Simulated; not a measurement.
# The cost of calculations on Ge24H32

Ge24H32 has 56 atoms, and is taken here as neutral and with spin multiplicity 3, which need not be its ground state. A run at the PBE0-D4/def2-SVP level (928 basis functions) took 61 s, on one NVIDIA H100 GPU and 11 threads of an AMD EPYC 7R13 (Zen 3).

Neighbour distances: Ge–Ge 2.43 to 2.44 Å, Ge–H 1.54 to 1.55 Å. Single points, run with an electronic-structure code. Settings: def2-SVP (928 functions); unrestricted; no search from other starts; density fitting. Each one ran with one NVIDIA H100 GPU and 11 threads of an AMD EPYC 7R13 (Zen 3).
- PBE-D4 (started from an earlier run): 17 s; energy −49854.03631 hartree
- PBE0-D4: 61 s; energy −49855.37457 hartree

No cost ratio is given, since the runs differ in settings.

The PBE0-D4 run was launched with `dft run in.yaml --threads 11 --pin off --events-out ev --progress --plain --max-ram 110592MiB --backend cuda --devices 0, --max-vram 75GiB`.

Times are wall-clock times, each measured once on a host shared with other jobs, which makes it rough. The program was a development build of December 2026, and later builds may differ in speed. Results belong to these settings; their convergence is not shown here.
